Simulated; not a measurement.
# How long does MP2 take for V2H4O7?

V2H4O7 has 13 atoms, and is taken here as neutral and with spin multiplicity 1. A run at the MP2/def2-TZVP level (331 basis functions) took 37 s, on 4 threads of an Intel Xeon Platinum 8175M (Skylake), building on an earlier run. Every run below took under a minute.

Neighbour distances include: V–V 3.20 Å, V–O 1.58 to 2.12 Å, O–O 1.43 to 1.48 Å, V–H 1.61 to 1.62 Å. Single points, run with an electronic-structure code. Settings: def2-TZVP (331 functions); no search from other starts; started from an earlier run. Each run used 4 threads of an Intel Xeon Platinum 8175M (Skylake).

| Method | Energy (hartree) | Correlation energy (hartree) | HOMO–LUMO gap (eV) | Dipole (D) | Wall time | Notes |
| --- | --- | --- | --- | --- | --- | --- |
| PBE-D4 | −2416.38737 | – | 1.96 | 4.63 | 9.5 s | also forces |
| B97M-V | −2416.66367 | – | 2.30 | – | 25 s |  |
| r²SCAN-D4 | −2417.02053 | – | 2.23 | – | 12 s |  |
| HF | −2412.04830 | – | 12.47 | – | 16 s |  |
| PBE0-D4 | −2416.26182 | – | 4.35 | – | 22 s |  |
| MP2 | −2414.91667 | −2.86834 | – | – | 37 s | 17 frozen orbitals |

No ratio to PBE-D4 is drawn for the higher levels, since the runs differ in settings.

The MP2 run was launched with `dft run in.yaml --threads 4 --pin off --events-out ev --progress --plain --max-ram 8704MiB`.

Each time is the wall time of a single run on a shared host, where other jobs can slow it. The times of the program are those of a development build of December 2026. The results hold for the settings shown, and need not be converged.
